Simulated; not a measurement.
# CGaMgN at 2 levels of theory: results, times and hardware

CGaMgN (SMILES [Mg]1[C-]2[Ga+][N]12) has 4 atoms, and is taken here as neutral and with spin multiplicity 3, which need not be its ground state. A run at the r²SCAN-D4/def2-SVP level (78 basis functions) needed 5.1 s, on 1 thread of an Arm Neoverse V1.

Neighbour distances include: Ga–N 2.08 Å, Ga–C 2.18 Å, Mg–N 2.05 Å, Mg–C 2.21 Å. Single points, computed with an electronic-structure code. Settings: unrestricted. Each run used 1 thread of an Arm Neoverse V1.
- r²SCAN-D4 (def2-SVP, 78 functions; no search from other starts): 5.1 s; energy −2217.24922 hartree
- HF (STO-3G, 37 functions): 8.7 s; energy −2189.16378 hartree

No cost ratio is given, since the runs differ in settings. ⟨S²⟩ of the unrestricted determinant reaches 3.06, against 2.00 for a pure spin state.

The r²SCAN-D4/def2-SVP run was launched with `dft run input.yaml --threads 1 --pin off --max-ram 2610MiB --events-out events.jsonl --progress --plain --runs-dir runs`.

Each time is the wall time of a single run on a host shared with other jobs, which makes it rough. The program was a development build of December 2026, and later builds may differ in speed. Unless noted, its times include a search for a lower state from other starts. Results belong to these settings; their convergence is not shown here.
